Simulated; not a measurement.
# Timings for C3H4F2: r²SCAN and ωB97X-V

C3H4F2 (SMILES FC1CC1F) has 9 atoms, and is taken here as neutral and with spin multiplicity 3, which need not be its ground state. A run at the ωB97X-V/6-31++G** level (114 basis functions) took 28 s, on 2 threads of an AMD EPYC 7R13 (Zen 3). Every run below took under a minute.

Neighbour distances: C–F 1.36 Å, C–C 1.49 to 1.50 Å, C–H 1.08 Å. Single point, run with an electronic-structure code. Settings: def2-SVP (90 functions); unrestricted; no search from other starts. r²SCAN-D4 took 5.4 s on 2 threads of an AMD EPYC (Zen 3). Result: energy −315.69907 hartree.

Another geometry was used too. Neighbour distances: C–F 1.42 to 1.45 Å, C–C 1.63 to 1.83 Å, C–H 0.81 to 1.27 Å. The geometry need not be a minimum. Single point, run with an electronic-structure code. Settings: 6-31++G** (114 functions); unrestricted. ωB97X-V took 28 s on 2 threads of an AMD EPYC 7R13 (Zen 3). Result: energy −315.86595 hartree.

The ωB97X-V/6-31++G** run was launched with `dft run in.yaml --threads 2 --pin off --events-out ev --progress --plain --max-ram 32768MiB --backend cpu`.

Each time is the wall time of a single run on a shared host, where other jobs can slow it. The times of the program are those of a development build of December 2026. Unless noted, its times include a search for a lower state from other starts. The results hold for the settings shown, and need not be converged.
